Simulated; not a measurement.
Timings for BSnH3O2: HF and r²SCAN

BSnH3O2 has 7 atoms, and is taken here as neutral and with spin multiplicity 1. A run at the r²SCAN-D4/def2-SVP level (83 basis functions) took 1.2 s, on 2 threads of an Arm Neoverse V2. Every run below took under ten seconds.

Neighbour distances: Sn–O 2.51 Å, B–O 1.21 to 1.28 Å, Sn–H 1.83 Å, O–H 0.95 Å. Single points, run with an electronic-structure code. Hardware for each run: 2 threads of an Arm Neoverse V2.

Method     Basis                    Energy (hartree)  Wall time  Notes
r²SCAN-D4  def2-SVP (83 functions)  −391.30932        1.2 s      no search from other starts; core potential
HF         STO-3G (45 functions)    −6137.09298       0.28 s

No ratio is drawn from the two times, since the runs differ in settings.

The r²SCAN-D4/def2-SVP run was launched with:
    dft run input.yaml --threads 2 --pin off --max-ram 4350MiB --events-out events.jsonl --progress --plain --runs-dir runs

Times are wall-clock times, each measured once on a host shared with other jobs, which makes it rough. The times of the program are those of a development build of December 2026. Unless noted, its times include a search for a lower state from other starts. The results hold for the settings shown, and need not be converged.
